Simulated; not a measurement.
# Timings for Bi2Te2Br2: PBE, r²SCAN and more

The system is a slab of composition Bi2Te2Br2. A run at the r²SCAN level (6 atoms, 12×12×1 k mesh) took 42 s, on 2 threads of an Intel Xeon Platinum 8259CL (Cascade Lake). Every run below took under five minutes.

Cell: 6 atoms, edges of 4.266, 4.266 and 26.087 Å, angles of 90°, 90° and 120°. Single points, run with an electronic-structure code. Settings: a 12×12×1 k mesh. Hardware for each run: 2 threads of an Intel Xeon Platinum 8259CL (Cascade Lake).

| Method | Basis | Gap (eV) | Wall time | Notes |
| --- | --- | --- | --- | --- |
| LDA | PAW, 420 eV | 0.94 | 17 s | no spin polarisation |
| PBE+SOC | fully relativistic PAW, 420 eV | 0.20 | 2.2 min | noncollinear spin |
| r²SCAN | PAW, 500 eV | 1.26 | 42 s | no spin polarisation; also fields on a grid |

No ratio to PBE+SOC is drawn for r²SCAN, since the runs differ in settings.

The r²SCAN run was launched with `dft run input.yaml --threads 2 --pin off --max-ram 6144MiB --backend cpu --events-out ev --progress --plain --runs-dir out`.

Times are wall-clock times, each measured once on a shared host, where other jobs can slow it. The program was a development build of December 2026, and later builds may differ in speed. With spin, its times can include a search for a lower state. Gaps lie between the cell's highest filled and lowest empty level on the k mesh. Results belong to these settings; their convergence is not shown here.
